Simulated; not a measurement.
CH6OSiTe at 8 levels of theory: results, times and hardware

CH6OSiTe (SMILES OC([SiH3])[TeH]) has 10 atoms, and is taken here as neutral and with spin multiplicity 1. A run at the CCSD(T)/def2-TZVPP level (238 basis functions) took 3.0 min, on 4 threads of an Arm Neoverse V1.

Neighbour distances include: C–Te 2.19 Å, Si–C 1.89 Å, C–O 1.40 Å, Te–H 1.66 Å. Single points, run with an electronic-structure code. Settings: core potential. Hardware for each run: 4 threads of an Arm Neoverse V1.

Method     Basis                       Energy (hartree)  Correlation energy (hartree)  HOMO–LUMO gap (eV)  Dipole (D)  Wall time  Notes
PBE-D4     def2-TZVPP (238 functions)  −674.19789        –                             3.61                1.45        2.6 s      also forces
r²SCAN-D4  def2-TZVPP (238 functions)  −674.50223        –                             4.06                1.50        4.7 s      also forces
PBE0-D4    def2-TZVPP (238 functions)  −674.24954        –                             5.47                –           2.9 s
ωB97M-V    def2-TZVPP (238 functions)  −674.38084        –                             9.37                1.48        12 s       also forces
ωB97X-V    def2-TZVPP (238 functions)  −674.38673        –                             9.67                –           8.0 s
B2PLYP     def2-TZVPP (238 functions)  −674.09754        –                             –                   –           6.0 s      11 frozen orbitals
MP2        def2-QZVPP (446 functions)  −673.41507        −1.21443                      –                   –           20 s       11 frozen orbitals
CCSD(T)    def2-TZVPP (238 functions)  −673.24287        −1.05875                      –                   –           3.0 min    11 frozen orbitals

At the same numerical settings on the same kind of machine, r²SCAN-D4/def2-TZVPP took about 1.8 times as long as PBE-D4/def2-TZVPP, and ωB97M-V/def2-TZVPP about 4.5 times. No ratio to PBE-D4/def2-TZVPP is drawn for the other higher levels, since the runs differ in settings.

The CCSD(T)/def2-TZVPP run was launched with:
    dft run in.yaml --threads 4 --pin off --events-out ev --progress --plain --max-ram 10444MiB

Times are wall-clock times, each measured once on a shared host, where other jobs can slow it. The program was a development build of December 2026, and later builds may differ in speed. Unless noted, its times include a search for a lower state from other starts. Results belong to these settings; their convergence is not shown here.
